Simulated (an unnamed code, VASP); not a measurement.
Timings for BiAs3P4: PBEsol and r²SCAN

The system is a crystal of composition BiAs3P4. A relaxation of cell and atoms at the r²SCAN+rVV10 level (8 atoms, 8×8×8 k mesh) needed 1.9 min in the unnamed code, on 4 threads of an Arm Neoverse V1.

Starting cell: 8 atoms, space group R-3m, edges of 12.717 Å, angles of 16.8°, 18.71 Å³ per atom. Relaxation of cell and atoms, run with the unnamed code. Further output: fields on a grid. Settings: plane waves to 500 eV with PAW; an 8×8×8 k mesh; no spin polarisation. r²SCAN+rVV10 took 1.9 min on 4 threads of an Arm Neoverse V1. Result: relaxed volume 18.90 Å³/atom, no gap.

The cell is the same as at the start above. Single point with forces and stress, computed with VASP 6.6.1. Settings: plane waves to 500 eV with PAW (As, Bi_d, P); a 6×6×6 k mesh; no spin polarisation; PBEsol. Result: no gap, pressure 0.2 GPa, largest force 0.010 eV/Å.

The r²SCAN+rVV10 run was launched with:
    dft run input.yaml --threads 4 --pin off --max-ram 4608MiB --backend cpu --events-out ev --progress --plain --runs-dir out

Each time is the wall time of a single run on a host shared with other jobs, which makes it rough. The times of the unnamed code are those of a development build of December 2026. The results hold for the settings shown, and need not be converged.
